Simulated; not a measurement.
# Timings for C2H5B3: PBE, PBE0 and more

C2H5B3 has 10 atoms, and is taken here as neutral and with spin multiplicity 3, which need not be its ground state. A run at the PBE0-D4/def2-TZVP level (185 basis functions) needed 63 s, on 2 threads of an Arm Neoverse N1. Every run below took under five minutes.

Neighbour distances: B–C 1.55 Å, B–B 1.84 Å, C–H 1.08 Å, B–H 1.20 Å. Single points, run with an electronic-structure code. Settings: no search from other starts. Each one ran with 2 threads of an Arm Neoverse N1.
- PBE-D4 (def2-TZVP, 185 functions; unrestricted; started from an earlier run): 19 s; energy −153.38188 hartree
- r²SCAN-D4 (def2-TZVP, 185 functions; unrestricted; started from an earlier run): 44 s; energy −153.51126 hartree
- PBE0-D4 (def2-TZVP, 185 functions; unrestricted): 63 s; energy −153.40811 hartree
- CCSDT (STO-3G, 30 functions; 5 frozen orbitals; restricted open-shell): 32 s; energy −150.85296 hartree, correlation energy −0.29740 hartree

No ratio to PBE-D4/def2-TZVP is drawn for r²SCAN-D4/def2-TZVP, PBE0-D4/def2-TZVP or CCSDT/STO-3G, because of different settings or a start from an earlier run.

The PBE0-D4/def2-TZVP run was launched with `dft run in.yaml --threads 2 --pin off --events-out ev --progress --plain --max-ram 4352MiB`.

Times are wall-clock times, each measured once on a shared host, where other jobs can slow it. The program was a development build of December 2026, and later builds may differ in speed. The results hold for the settings shown, and need not be converged.
